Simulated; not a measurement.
# The cost of calculations on C4H4F2

C4H4F2 (SMILES C#C.FC=CF) has 10 atoms, and is taken here as neutral and with spin multiplicity 1. A geometry optimisation at the B3LYP-D4/def2-TZVPP level (242 basis functions) needed 99 s, on 4 threads of an Intel Xeon at 2.5 GHz (Skylake/Cascade Lake). Every run below took under five minutes.

Neighbour distances at the start: C–F 1.34 Å, C–C 1.22 to 1.34 Å, C–H 1.08 to 1.10 Å. No bond of normal length joins C2H2 and C2H2F2, which come within 2.91 Å. Geometry optimisations, run with an electronic-structure code. Each one ran with 4 threads of an Intel Xeon at 2.5 GHz (Skylake/Cascade Lake).
- PBE-D4 (def2-SVP, 104 functions): 99 s; energy −353.72380 hartree, dipole 2.32 D
- r²SCAN-D4 (def2-TZVPP, 242 functions): 98 s; energy −354.35572 hartree, dipole 2.48 D
- HF (6-31G*, 98 functions): 95 s; energy −352.54168 hartree, dipole 3.03 D
- B3LYP-D4 (def2-TZVPP, 242 functions): 99 s; energy −354.55271 hartree, dipole 2.62 D
- PBE0-D4 (def2-TZVPP, 242 functions): 2.2 min; energy −354.15291 hartree, dipole 2.53 D

No ratio to PBE-D4/def2-SVP is drawn for r²SCAN-D4/def2-TZVPP, B3LYP-D4/def2-TZVPP or PBE0-D4/def2-TZVPP, since the runs differ in settings.

The B3LYP-D4/def2-TZVPP run was launched with `dft run input.yaml --threads 4 --pin off --max-ram 10240MiB --backend cpu --events-out ev --progress --plain --runs-dir out`.

Times are wall-clock times, each measured once on a shared host, where other jobs can slow it. The times of the program are those of a development build of December 2026. Unless noted, its times include a search for a lower state from other starts. Results belong to these settings; their convergence is not shown here.
